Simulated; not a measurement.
# Timings for Sn32Te31: PBEsol and r²SCAN

The system is a supercell of composition Sn32Te31 with a charge of +1 per cell. A run at the r²SCAN level (63 atoms, 1×1×1 shifted k mesh) took 19 s, on one NVIDIA H100 GPU and 11 threads of an AMD EPYC 7R13 (Zen 3). Every run below took under a minute.

Cell: 63 atoms, edges of 12.569 Å, angles of 90°, 31.52 Å³ per atom. Single point with forces, populations, fields on a grid and analysis of states, computed with an electronic-structure code. Settings: plane waves to 500 eV with PAW; a 1×1×1 shifted k mesh; spin-polarised; symmetry off. r²SCAN took 19 s on one NVIDIA H100 GPU and 11 threads of an AMD EPYC 7R13 (Zen 3). Result: gap 0.05 eV, largest force 0.087 eV/Å, net moment 0.87 μB.

Starting cell: 63 atoms, edges of 12.569 Å, angles of 90°, 31.52 Å³ per atom. Its atoms' positions may differ from those above. Relaxation of the atoms, run with an electronic-structure code. Further output: populations. Settings: plane waves to 420 eV with PAW; a 1×1×1 shifted k mesh; spin-polarised; symmetry off. PBEsol took 14 s on one NVIDIA H100 GPU and 11 threads of an AMD EPYC 7R13 (Zen 3). Result: no gap.

The r²SCAN run was launched with `dft run in.yaml --threads 11 --pin off --max-ram 161500MiB --runs-dir r --events-out ev --progress --plain --backend cuda --devices 0, --max-vram 75GiB`.

Each time is the wall time of a single run on a host shared with other jobs, which makes it rough. Other jobs may have used the GPU too. The program was a development build of December 2026, and later builds may differ in speed. With spin, its times can include a search for a lower state. Gaps lie between the cell's highest filled and lowest empty level on the k mesh. The 1×1×1 mesh is coarse, and a denser one would cost more. Some runs may not have reached the lowest state. Results belong to these settings; their convergence is not shown here.
